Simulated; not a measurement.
# Zr31MoO64 at 2 levels of theory: results, times and hardware

The system is a supercell of composition Zr31MoO64. A run at the HSE06 level (96 atoms, 1×1×1 shifted k mesh) took 39 s, on one NVIDIA GB200 GPU and 8 threads of an Arm Neoverse V2. Every run below took under a minute.

Cell: 96 atoms, edges of 10.256, 10.423 and 10.590 Å, angles of 90°, 99.6° and 90°, 11.63 Å³ per atom. Single point with forces, populations and analysis of states, run with an electronic-structure code. Settings: plane waves to 420 eV with PAW; a 1×1×1 shifted k mesh; no spin polarisation; symmetry off. HSE06 took 39 s on one NVIDIA GB200 GPU and 8 threads of an Arm Neoverse V2. Result: gap 1.76 eV, largest force 0.352 eV/Å.

Starting cell: 96 atoms, edges of 10.256, 10.423 and 10.590 Å, angles of 90°, 99.6° and 90°, 11.63 Å³ per atom. Its atoms' positions may differ from those above. Relaxation of the atoms, computed with an electronic-structure code. Further output: populations. Settings: plane waves to 420 eV with PAW; a 1×1×1 shifted k mesh; no spin polarisation; symmetry off. PBEsol took 6.3 s on one NVIDIA GB200 GPU and 8 threads of an Arm Neoverse V2. Result: gap 0.01 eV.

The HSE06 run was launched with `dft run in.yaml --threads 8 --pin off --max-ram 118750MiB --runs-dir r --events-out ev --progress --plain --backend cuda --devices 0, --max-vram 170GiB`.

Times are wall-clock times, each measured once on a host shared with other jobs, which makes it rough. Other jobs may have used the GPU too. The program was a development build of December 2026, and later builds may differ in speed. Gaps lie between the cell's highest filled and lowest empty level on the k mesh. Results belong to these settings; their convergence is not shown here.
